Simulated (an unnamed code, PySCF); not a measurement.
# The cost of calculations on C5H5FSe

C5H5FSe (SMILES Cc1cc[se]c1F) has 12 atoms, and is taken here as neutral and with spin multiplicity 1. A run at the CCSD(T)/def2-SVP level (141 basis functions) finished in 36 s in the unnamed code, on 4 threads of an Arm Neoverse V2.

Neighbour distances: C–Se 1.87 to 1.88 Å, C–F 1.33 Å, C–C 1.37 to 1.50 Å, C–H 1.09 to 1.10 Å. Single points, run with the unnamed code. Hardware for each run: 4 threads of an Arm Neoverse V2.
- MP2 (def2-TZVPP, 304 functions; 15 frozen orbitals): 9.3 s; energy −2692.93138 hartree, correlation energy −1.32690 hartree
- CCSD(T) (def2-SVP, 141 functions; 15 frozen orbitals): 36 s; energy −2692.12688 hartree, correlation energy −1.15856 hartree

No cost ratio is given, since the runs differ in settings.

Another geometry was used too. Neighbour distances: C–Se 1.82 Å, C–F 1.33 Å, C–C 1.37 to 1.53 Å, C–H 1.07 to 1.20 Å. TDDFT calculation with polarisability, run with PySCF 2.14.0 (with in-house routines). Settings: def2-SVPD (204 functions); density fitting; CAM-B3LYP (5 singlets and 2 triplets). Result: lowest singlet excitation 5.15 eV, HOMO–LUMO gap 7.99 eV.

Another geometry was used too. Neighbour distances: C–Se 1.86 to 1.87 Å, C–F 1.34 Å, C–C 1.35 to 1.49 Å, C–H 1.07 to 1.09 Å. Single point, run with the unnamed code. Settings: def2-SVP (141 functions); no search from other starts. r²SCAN-D4 took 1.7 s on 2 threads of an Intel Xeon 6975P-C (Granite Rapids). Result: energy −2694.23668 hartree, HOMO–LUMO gap 4.55 eV.

The CCSD(T)/def2-SVP run was launched with `dft run input.yaml --threads 4 --pin off --max-ram 7830MiB --events-out events.jsonl --progress --plain --runs-dir runs`.

Each time is the wall time of a single run on a host shared with other jobs, which makes it rough. The times of the unnamed code are those of a development build of December 2026. Unless noted, its times include a search for a lower state from other starts. Results belong to these settings; their convergence is not shown here.
